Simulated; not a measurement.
How long does PBE0 take for C4H3CoGeO4?

C4H3CoGeO4 has 13 atoms, and is taken here with a charge of +1 and with spin multiplicity 2. A run at the PBE0-D4/def2-SVP level (190 basis functions) took 46 s, on 4 threads of an AMD EPYC 7R43 (Zen 3). Every run below took under five minutes.

Neighbour distances: Co–Ge 2.41 Å, Co–C 1.77 to 1.78 Å, C–O 1.15 Å, Ge–H 1.54 Å. Single points, run with an electronic-structure code. Settings: def2-SVP (190 functions); unrestricted; no search from other starts. Each one ran with 4 threads of an AMD EPYC 7R43 (Zen 3).

Method     Energy (hartree)  Wall time  Notes
PBE-D4     −3912.90671       14 s       started from an earlier run
r²SCAN-D4  −3913.66225       1.8 min    started from an earlier run
PBE0-D4    −3912.87886       46 s

No ratio to PBE-D4 is drawn for r²SCAN-D4 or PBE0-D4, because of different settings or a start from an earlier run.

The PBE0-D4 run was launched with:
    dft run in.yaml --threads 4 --pin off --events-out ev --progress --plain --max-ram 4787MiB

Times are wall-clock times, each measured once on a shared host, where other jobs can slow it. The times of the program are those of a development build of December 2026. Results belong to these settings; their convergence is not shown here.
